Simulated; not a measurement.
# What PBE and CCSD(T) cost for CH4B2

CH4B2 has 7 atoms, and is taken here as neutral and with spin multiplicity 1. A run at the CCSD(T)/def2-TZVPP level (149 basis functions) took 7.5 s, on 2 threads of an Arm Neoverse V2.

Neighbour distances: B–C 1.43 Å, B–B 1.71 Å, C–H 1.07 Å, B–H 1.19 to 1.33 Å. Single points, run with an electronic-structure code. Settings: def2-TZVPP (149 functions). Hardware for each run: 2 threads of an Arm Neoverse V2.
- PBE-D4: 0.90 s; energy −90.05709 hartree
- r²SCAN-D4: 1.6 s; energy −90.13842 hartree
- B3LYP-D4: 1.1 s; energy −90.21803 hartree
- PBE0-D4: 1.1 s; energy −90.07735 hartree, HOMO–LUMO gap 8.27 eV
- ωB97M-V: 3.5 s; energy −90.14695 hartree
- CCSD(T) (3 frozen orbitals): 7.5 s; energy −89.96407 hartree, correlation energy −0.41634 hartree

On like hardware and at like settings, ωB97M-V took about 2.2 times as long as r²SCAN-D4, and CCSD(T) about 4.7 times.

The CCSD(T) run was launched with `dft run in.yaml --threads 2 --pin off --events-out ev --progress --plain --max-ram 4352MiB`.

Times are wall-clock times, each measured once on a shared host, where other jobs can slow it. The times of the program are those of a development build of December 2026. Unless noted, its times include a search for a lower state from other starts. The results hold for the settings shown, and need not be converged.
